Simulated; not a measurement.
# IrGa3: results and run times by method

The system is a crystal of composition IrGa3. A relaxation of cell and atoms at the r²SCAN level (4 atoms, 4×4×4 k mesh) finished in 17 s, on 1 thread of a virtual AMD Turin (Zen 5). Every run below took under a minute.

Starting cell: 4 atoms, space group Fm-3m, edges of 4.738 Å, angles of 60°, 18.80 Å³ per atom. Relaxations of cell and atoms, run with an electronic-structure code. Settings: a 4×4×4 k mesh; no spin polarisation.

| Method | Basis | Relaxed volume (Å³/atom) | Gap (eV) | Wall time | Hardware |
| --- | --- | --- | --- | --- | --- |
| PBE | PAW, 420 eV | 15.94 | none | 6.4 s | 1 thread, Arm Neoverse V2 |
| r²SCAN | PAW, 500 eV | 15.34 | none | 17 s | 1 thread, virtual AMD Turin (Zen 5) |

No ratio is drawn from the two times, since the runs differ in hardware and settings.

The r²SCAN run was launched with `dft run input.yaml --threads 1 --pin off --max-ram 3072MiB --backend cpu --events-out ev --progress --plain --runs-dir out`.

Each time is the wall time of a single run on a shared host, where other jobs can slow it. The program was a development build of December 2026, and later builds may differ in speed. Results belong to these settings; their convergence is not shown here.
